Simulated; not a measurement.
# Timings for C9H21NbO3S: PBE, PBE0 and more

C9H21NbO3S has 35 atoms, and is taken here as neutral and with spin multiplicity 3, which need not be its ground state. A run at the PBE0-D4/def2-TZVP level (575 basis functions) took 11 s, on one NVIDIA H100 GPU and 2 threads of an AMD EPYC 7R13 (Zen 3). Every run below took under a minute.

Neighbour distances include: Nb–S 2.19 Å, Nb–O 1.89 Å, C–O 1.43 Å, C–C 1.53 Å. Single points, computed with an electronic-structure code. Settings: def2-TZVP (575 functions); unrestricted; no search from other starts; density fitting; core potential. Each one ran with one NVIDIA H100 GPU and 2 threads of an AMD EPYC 7R13 (Zen 3).

| Method | Energy (hartree) | Wall time | Notes |
| --- | --- | --- | --- |
| PBE-D4 | −1035.94777 | 14 s | started from an earlier run |
| r²SCAN-D4 | −1036.48566 | 18 s | started from an earlier run |
| PBE0-D4 | −1035.99140 | 11 s |  |

No ratio to PBE-D4 is drawn for r²SCAN-D4 or PBE0-D4, because of different settings or a start from an earlier run.

The PBE0-D4 run was launched with `dft run in.yaml --threads 2 --pin off --events-out ev --progress --plain --max-ram 22528MiB --backend cuda --devices 0, --max-vram 18GiB`.

Times are wall-clock times, each measured once on a shared host, where other jobs can slow it. Other jobs may have used the GPU too. The program was a development build of December 2026, and later builds may differ in speed. Results belong to these settings; their convergence is not shown here.
